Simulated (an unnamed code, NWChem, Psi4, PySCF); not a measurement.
C2H3O2 at 21 levels of theory: results, times and hardware

C2H3O2 has 7 atoms, and is taken here as neutral and with spin multiplicity 2. A run at the CCSD(T)/def2-TZVPP level (166 basis functions) took 4.7 s in the unnamed code, on one NVIDIA H100 GPU and 2 threads of an AMD EPYC 7R13 (Zen 3).

Neighbour distances: C–O 1.25 Å, C–C 1.48 Å, C–H 1.09 Å. The geometry need not be a minimum. Single points, computed with the unnamed code. Settings: unrestricted.

Method     Basis                       Energy (hartree)  Correlation energy (hartree)  Wall time  Hardware                                            Notes
BLYP-D4    def2-TZVPP (166 functions)  −228.47644        –                             3.2 s      2 threads, AMD EPYC 7R13 (Zen 3)
PBE-D4     def2-TZVPP (166 functions)  −228.26563        –                             3.3 s      2 threads, AMD EPYC 7R13 (Zen 3)
B97M-V     def2-TZVPP (166 functions)  −228.46708        –                             10 s       2 threads, AMD EPYC 7R13 (Zen 3)
r²SCAN-D4  def2-TZVPP (166 functions)  −228.39698        –                             4.7 s      2 threads, AMD EPYC 7R13 (Zen 3)
B3LYP-D4   def2-TZVPP (166 functions)  −228.51791        –                             4.7 s      2 threads, AMD EPYC 7R13 (Zen 3)
PBE0-D4    def2-TZVPP (166 functions)  −228.25684        –                             5.5 s      2 threads, AMD EPYC 7R13 (Zen 3)
ωB97M-V    def2-TZVPP (166 functions)  −228.42507        –                             21 s       2 threads, AMD EPYC 7R13 (Zen 3)
PBE-QIDH   def2-TZVPP (166 functions)  −228.20349        –                             16 s       2 threads, AMD EPYC 7R13 (Zen 3)                    4 frozen orbitals
MP2        def2-QZVPP (318 functions)  −228.07050        −0.80114                      60 s       2 threads, AMD EPYC 7R13 (Zen 3)                    4 frozen orbitals
RPA@PBE    def2-TZVPP (166 functions)  −228.42652        −1.23831                      6.0 s      2 threads, AMD EPYC 7R13 (Zen 3)                    4 frozen orbitals
CCSD(T)    def2-TZVPP (166 functions)  −228.07258        −0.81362                      4.7 s      1 × NVIDIA H100 + 2 threads, AMD EPYC 7R13 (Zen 3)  4 frozen orbitals

No ratio to PBE-D4/def2-TZVPP is drawn for the higher levels, because of different hardware or settings or searches for a lower state. The T1 diagnostic reaches 0.064, so coupled cluster is less dependable here than usual.

Neighbour distances: C–O 1.25 Å, C–C 1.48 Å, C–H 1.09 Å. Single points, computed with Psi4 1.11. Settings: aug-cc-pVDZ (119 functions); unrestricted. Each one ran with 1 thread of an Intel Xeon Platinum 8259CL (Cascade Lake).

Method      Energy (hartree)  Correlation energy (hartree)  Dipole (D)  Notes
PBE         −228.20021        –                             3.19
M06-L       −228.42366        –                             3.25        also forces
HF          −227.18339        –                             3.79        also forces
PBE0        −228.19406        –                             3.34        also forces
DSD-PBEP86  −228.01716        –                             –           4 frozen orbitals; density fitting for correlation
MP2         −227.84024        −0.65685                      –           4 frozen orbitals
MP3         −227.84956        −0.66618                      –           4 frozen orbitals

The geometry is the same as just above. Single points, run with PySCF 2.14.0. Settings: aug-cc-pVDZ (119 functions); unrestricted. Each one ran with 1 thread of an Arm Neoverse V1.

Method  Energy (hartree)  Dipole (D)  Notes
PBE     −228.20021        3.19
r²SCAN  −228.33308        3.29
B3LYP   −228.44678        3.35
B2PLYP  −228.24236        –           4 frozen orbitals

The geometry is the same as just above. Single points with forces, run with NWChem 7.3.0. Settings: aug-cc-pVDZ (119 functions); unrestricted.

Method     Energy (hartree)  Correlation energy (hartree)  Dipole (D)  Hardware                                             Notes
PBE        −228.20020        –                             3.19        1 thread, Intel Xeon Platinum 8259CL (Cascade Lake)
r²SCAN     −228.33303        –                             3.29        1 thread, AMD EPYC 9R45 (Zen 5)
HF         −227.19673        –                             4.12        1 thread, Intel Xeon 6975P-C (Granite Rapids)
CAM-B3LYP  −228.34867        –                             3.42        1 thread, Intel Xeon Platinum 8259CL (Cascade Lake)
MP2        −227.82174        −0.62500                      –           1 thread, Intel Xeon 6975P-C (Granite Rapids)        4 frozen orbitals

The CCSD(T)/def2-TZVPP run was launched with:
    dft run in.yaml --threads 2 --pin off --events-out ev --progress --plain --max-ram 31744MiB --backend cuda --devices 0, --max-vram 18GiB

Times are wall-clock times, each measured once on a host shared with other jobs, which makes it rough. Other jobs may have used the GPU too. The times of the unnamed code are those of a development build of December 2026. Unless noted, its times include a search for a lower state from other starts. Results belong to these settings; their convergence is not shown here.
